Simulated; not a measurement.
# How long does HSE06 take for Zn14SnO16?

The system is a supercell of composition Zn14SnO16. A run at the HSE06 level (31 atoms, 1×1×1 shifted k mesh) needed 32 s, on 8 threads of an Intel Xeon Platinum 8175M (Skylake). Every run below took under a minute.

Cell: 31 atoms, edges of 6.560, 6.560 and 10.588 Å, angles of 90°, 90° and 120°, 12.73 Å³ per atom. Single points with forces, run with an electronic-structure code. Settings: no spin polarisation. Hardware for each run: 8 threads of an Intel Xeon Platinum 8175M (Skylake).

| Method | Basis | k mesh | Gap (eV) | Largest force (eV/Å) | Wall time |
| --- | --- | --- | --- | --- | --- |
| LDA | PAW (an earlier set), 420 eV | 1×1×1 shifted | 1.89 | 0.516 | 2.5 s |
| PBE | PAW (an earlier set), 420 eV | 2×2×2 shifted | 1.29 | 0.196 | 6.2 s |
| r²SCAN | PAW (an earlier set), 500 eV | 1×1×1 shifted | 2.36 | 0.379 | 4.6 s |
| HSE06 | PAW (an earlier set), 420 eV | 1×1×1 shifted | 3.58 | 0.717 | 32 s |

With matching settings and hardware, HSE06 took about 13 times as long as LDA. No ratio to LDA is drawn for r²SCAN, since the runs differ in settings. From LDA to HSE06 the gap goes from 1.89 to 3.58 eV. At one k point in this cell, the results of HSE06 may be off.

The HSE06 run was launched with `dft run input.yaml --threads 8 --pin off --max-ram 19783MiB --backend cpu --events-out ev --progress --plain --runs-dir out`.

Times are wall-clock times, each measured once on a shared host, where other jobs can slow it. The program was a development build of December 2026, and later builds may differ in speed. Gaps lie between the cell's highest filled and lowest empty level on the k mesh. The 1×1×1 mesh is coarse, and a denser one would cost more. Results belong to these settings; their convergence is not shown here.
